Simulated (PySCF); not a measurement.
The cost of calculations on C6H8N2

C6H8N2 (SMILES CCc1cnccn1) has 16 atoms, and is taken here as neutral and with spin multiplicity 1. An NMR calculation at the PBE0/pcSseg-1 level (176 basis functions) finished in 28 s in PySCF, on 1 thread of an Intel Xeon at 2.7 GHz.

Neighbour distances: C–N 1.33 to 1.34 Å, C–C 1.40 to 1.52 Å, C–H 1.10 Å. NMR calculations, computed with PySCF 2.14.0 (with in-house routines). Settings: pcSseg-1 (176 functions); density fitting. Each one ran with 1 thread of an Intel Xeon at 2.7 GHz.

Method  Mean C shielding (ppm)  Mean H shielding (ppm)  HOMO–LUMO gap (eV)  Wall time  Notes
PBE0    74.3                    26.90                   5.73                28 s
WP04    61.3                    27.24                   4.80                42 s       continuum solvent, chloroform; also field gradients

No cost ratio is given, since the runs differ in settings.

Each time is the wall time of a single run on a shared host, where other jobs can slow it. Results belong to these settings; their convergence is not shown here.
